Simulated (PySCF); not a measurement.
# Timings for CHCaNO: PBE, B3LYP and more

CHCaNO has 5 atoms, and is taken here with a charge of +2 and with spin multiplicity 1. A run at the B3LYP-D3(BJ)/def2-TZVP level (135 basis functions) finished in 1.8 s in PySCF, on 1 thread of an Intel Xeon 6975P-C (Granite Rapids). Every run below took under ten seconds.

Neighbour distances: Ca–N 2.30 Å, C–O 1.13 Å, C–N 1.27 Å, N–H 1.03 Å. Single points, run with PySCF 2.14.0 (with in-house routines). Settings: def2-TZVP (135 functions); density fitting. Hardware for each run: 1 thread of an Intel Xeon 6975P-C (Granite Rapids).
- BLYP-D3(BJ): 3.9 s; energy −845.72412 hartree, HOMO–LUMO gap 4.25 eV
- PBE-D3(BJ): 3.5 s; energy −845.33129 hartree, HOMO–LUMO gap 4.47 eV
- M06-L: 5.8 s; energy −845.72210 hartree, HOMO–LUMO gap 5.26 eV
- B3LYP-D3(BJ): 1.8 s; energy −845.75496 hartree, HOMO–LUMO gap 6.11 eV
- HSE06: 4.4 s; energy −845.40653 hartree, HOMO–LUMO gap 6.09 eV
- PBE0-D3(BJ): 1.8 s; energy −845.37378 hartree, HOMO–LUMO gap 6.85 eV

At the same numerical settings on the same kind of machine, HSE06 took about 1.3 times as long as PBE-D3(BJ). No ratio to PBE-D3(BJ) is drawn for M06-L, B3LYP-D3(BJ) or PBE0-D3(BJ), because of different settings or a very short run.

Each time is the wall time of a single run on a host shared with other jobs, which makes it rough. The results hold for the settings shown, and need not be converged.
